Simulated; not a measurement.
# The cost of calculations on CH6N2Se

CH6N2Se (SMILES CN(N)[SeH]) has 10 atoms, and is taken here as neutral and with spin multiplicity 1. A run at the r²SCAN-D4/def2-SVP level (104 basis functions) took 1.8 s, on 2 threads of an Arm Neoverse V2.

Neighbour distances include: N–Se 1.92 Å, N–N 1.44 Å, C–N 1.45 Å, Se–H 1.46 Å. Single points, computed with an electronic-structure code. Each run used 2 threads of an Arm Neoverse V2.

| Method | Basis | Energy (hartree) | Wall time | Notes |
| --- | --- | --- | --- | --- |
| r²SCAN-D4 | def2-SVP (104 functions) | −2552.20195 | 1.8 s | no search from other starts |
| HF | STO-3G (39 functions) | −2521.86913 | 0.16 s |  |

No ratio is drawn from the two times, since the runs differ in settings.

The r²SCAN-D4/def2-SVP run was launched with `dft run input.yaml --threads 2 --pin off --max-ram 4350MiB --events-out events.jsonl --progress --plain --runs-dir runs`.

Each time is the wall time of a single run on a shared host, where other jobs can slow it. The times of the program are those of a development build of December 2026. Unless noted, its times include a search for a lower state from other starts. The results hold for the settings shown, and need not be converged.
